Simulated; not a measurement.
# V6O13 at 3 levels of theory: results, times and hardware

The system is a crystal of composition V6O13. A run at the r²SCAN level (19 atoms, 6×6×2 k mesh) took 3.0 min, on 4 threads of an Intel Xeon at 2.5 GHz (Skylake/Cascade Lake). Every run below took under five minutes.

Cell: 19 atoms, space group C2/m, edges of 6.239, 6.239 and 10.138 Å, angles of 100.4°, 100.4° and 34.3°, 11.49 Å³ per atom. Single points with forces, stress and populations, run with an electronic-structure code. Settings: spin-polarised.

| Method | Basis | k mesh | Gap (eV) | Pressure (GPa) | Largest force (eV/Å) | Net moment (μB) | Wall time | Hardware |
| --- | --- | --- | --- | --- | --- | --- | --- | --- |
| PBE | PAW, 420 eV | 6×6×2 | none | 2.1 | 0.485 | 3.95 | 50 s | 4 threads, Arm Neoverse V2 |
| PBEsol | PAW, 420 eV | 10×10×4 | none | −4.3 | 0.481 | 3.89 | 2.8 min | 4 threads, virtual AMD Turin (Zen 5) |
| r²SCAN | PAW, 500 eV | 6×6×2 | none | −2.8 | 0.500 | 4.00 | 3.0 min | 4 threads, Intel Xeon at 2.5 GHz (Skylake/Cascade Lake) |

No ratio to PBE is drawn for r²SCAN, since the runs differ in hardware and settings.

The r²SCAN run was launched with `dft run input.yaml --threads 4 --pin off --max-ram 10240MiB --backend cpu --events-out ev --progress --plain --runs-dir out`.

Each time is the wall time of a single run on a host shared with other jobs, which makes it rough. The program was a development build of December 2026, and later builds may differ in speed. With spin, its times can include a search for a lower state. Some runs may not have reached the lowest state. Results belong to these settings; their convergence is not shown here.
